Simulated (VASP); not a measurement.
# What PBE and r²SCAN cost for Sr3B2S6

The system is a periodic cell of composition Sr3B2S6. A run at the r²SCAN level (22 atoms, 5×5×2 k mesh) needed 80 min in VASP, with 1 MPI rank on an Intel Xeon Platinum 8488C (Sapphire Rapids).

Cell: 22 atoms, space group C2/c, edges of 6.109, 6.109 and 15.515 Å, angles of 100.2°, 100.2° and 65.9°, 23.48 Å³ per atom. Single points with forces, stress and field gradients, computed with VASP 6.6.1. Settings: plane waves to 520 eV with PAW (B, S, Sr_sv); a 5×5×2 k mesh; no spin polarisation. Each one ran with 1 MPI rank on an Intel Xeon Platinum 8488C (Sapphire Rapids).
- PBE: 79 min; gap 2.35 eV, pressure 0.7 GPa, largest force 0.112 eV/Å
- r²SCAN: 80 min; gap 2.72 eV, pressure 0.0 GPa, largest force 0.012 eV/Å

No ratio is drawn from the two times, since the runs differ in settings. The gap is 0.37 eV wider with r²SCAN than with PBE. The time of r²SCAN includes a first step with PBE, which took 23 min.

Each step of the r²SCAN run was launched with `mpirun -np 1 vasp_std > vasp.out`.

Times are wall-clock times, each measured once on a host shared with other jobs, which makes it rough. Gaps are read on the k mesh, which can miss the band edges. Results belong to these settings; their convergence is not shown here.
